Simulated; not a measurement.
# Si3H6BrF: results and run times by method

Si3H6BrF (SMILES F[SiH](Br)[SiH2][SiH3]) has 11 atoms, and is taken here as neutral and with spin multiplicity 1. A run at the CCSD(T)/def2-SVP level (130 basis functions) needed 14 s, on 2 threads of an Intel Xeon Platinum 8488C (Sapphire Rapids).

Neighbour distances: Si–Br 2.24 Å, Si–Si 2.35 to 2.36 Å, Si–F 1.63 Å, Si–H 1.49 to 1.50 Å. Single points, computed with an electronic-structure code. Each run used 2 threads of an Intel Xeon Platinum 8488C (Sapphire Rapids).
- PBE0 (def2-SVPD, 184 functions; also forces): 7.2 s; energy −3544.77300 hartree, HOMO–LUMO gap 7.22 eV, dipole 1.83 D
- MP2 (def2-TZVPP, 289 functions; 25 frozen orbitals): 9.6 s; energy −3543.22982 hartree, correlation energy −0.89345 hartree
- CCSD(T) (def2-SVP, 130 functions; 25 frozen orbitals): 14 s; energy −3542.36205 hartree, correlation energy −0.78560 hartree

No ratio to PBE0/def2-SVPD is drawn for MP2/def2-TZVPP or CCSD(T)/def2-SVP, since the runs differ in settings.

Another geometry was used too. Neighbour distances: Si–Br 2.23 Å, Si–Si 2.31 to 2.32 Å, Si–F 1.62 Å, Si–H 1.45 to 1.47 Å. Single point, run with an electronic-structure code. Settings: def2-SVP (130 functions); no search from other starts. r²SCAN-D4 took 1.9 s on 2 threads of an Intel Xeon Platinum 8488C (Sapphire Rapids). Result: energy −3545.38047 hartree, HOMO–LUMO gap 5.34 eV.

The CCSD(T)/def2-SVP run was launched with `dft run input.yaml --threads 2 --pin off --max-ram 5220MiB --events-out events.jsonl --progress --plain --runs-dir runs`.

Each time is the wall time of a single run on a host shared with other jobs, which makes it rough. The program was a development build of December 2026, and later builds may differ in speed. Unless noted, its times include a search for a lower state from other starts. The results hold for the settings shown, and need not be converged.
